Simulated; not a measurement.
# What r²SCAN and CCSD(T) cost for C4H7N3O

C4H7N3O (SMILES COc1[nH]ncc1N) has 15 atoms, and is taken here as neutral and with spin multiplicity 1. A run at the CCSD(T)/def2-SVP level (147 basis functions) needed 80 s, on 2 threads of an Arm Neoverse V2. Every run below took under five minutes.

Neighbour distances include: C–O 1.34 to 1.42 Å, N–N 1.35 Å, C–N 1.33 to 1.42 Å, C–C 1.40 to 1.42 Å. Single points, computed with an electronic-structure code. Hardware for each run: 2 threads of an Arm Neoverse V2.
- MP2 (def2-TZVPP, 346 functions; 8 frozen orbitals): 19 s; energy −395.34882 hartree, correlation energy −1.49505 hartree
- CCSD(T) (def2-SVP, 147 functions; 8 frozen orbitals): 80 s; energy −394.70263 hartree, correlation energy −1.29975 hartree

No cost ratio is given, since the runs differ in settings.

Another geometry was used too. Neighbour distances include: C–O 1.36 to 1.41 Å, N–N 1.33 Å, C–N 1.32 to 1.41 Å, C–C 1.39 to 1.41 Å. Single point, computed with an electronic-structure code. Settings: def2-SVP (147 functions); no search from other starts. r²SCAN-D4 took 3.3 s on 2 threads of an Arm Neoverse V2. Result: energy −395.56063 hartree, HOMO–LUMO gap 4.79 eV.

The CCSD(T)/def2-SVP run was launched with `dft run input.yaml --threads 2 --pin off --max-ram 5220MiB --events-out events.jsonl --progress --plain --runs-dir runs`.

Times are wall-clock times, each measured once on a host shared with other jobs, which makes it rough. The times of the program are those of a development build of December 2026. Unless noted, its times include a search for a lower state from other starts. Results belong to these settings; their convergence is not shown here.
